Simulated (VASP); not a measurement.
# How long does r²SCAN take for Cs2RbTlF6?

The system is a crystal of composition Cs2RbTlF6. A run at the r²SCAN level (10 atoms, 3×3×3 k mesh) needed 5.6 min in VASP, with 1 MPI rank on an Intel Xeon (Emerald Rapids).

Cell: 10 atoms, space group Fm-3m, edges of 6.917 Å, angles of 60°, 23.40 Å³ per atom. Single points with forces and stress, run with VASP 6.6.1. Settings: no spin polarisation.

| Method | Basis | k mesh | Gap (eV) | Pressure (GPa) | Largest force (eV/Å) | Wall time | Hardware |
| --- | --- | --- | --- | --- | --- | --- | --- |
| PBE | PAW (Cs_sv, F, Rb_sv, Tl_d), 600 eV | 3×3×3 | 3.76 | −0.1 | 0.034 | 71 s | 1 MPI rank, Intel Xeon Platinum 8375C (Ice Lake) |
| PBEsol | PAW (Cs_sv, F, Rb_sv, Tl_d), 520 eV | 4×4×4 | 3.62 | −2.1 | 0.206 | 73 s | 1 MPI rank, Intel Xeon 6975P-C (Granite Rapids) |
| r²SCAN | PAW (Cs_sv, F, Rb_sv, Tl_d), 660 eV | 3×3×3 | 4.30 | −2.2 | 0.286 | 5.6 min | 1 MPI rank, Intel Xeon (Emerald Rapids) |

No ratio to PBE is drawn for r²SCAN, since the runs differ in hardware and settings. The time of r²SCAN includes a first step with PBE, which took 1.7 min.

Each step of the r²SCAN run was launched with `mpirun -np 1 vasp_std > vasp.out`.

Times are wall-clock times, each measured once on a shared host, where other jobs can slow it. Gaps are read on the k mesh, which can miss the band edges. Results belong to these settings; their convergence is not shown here.
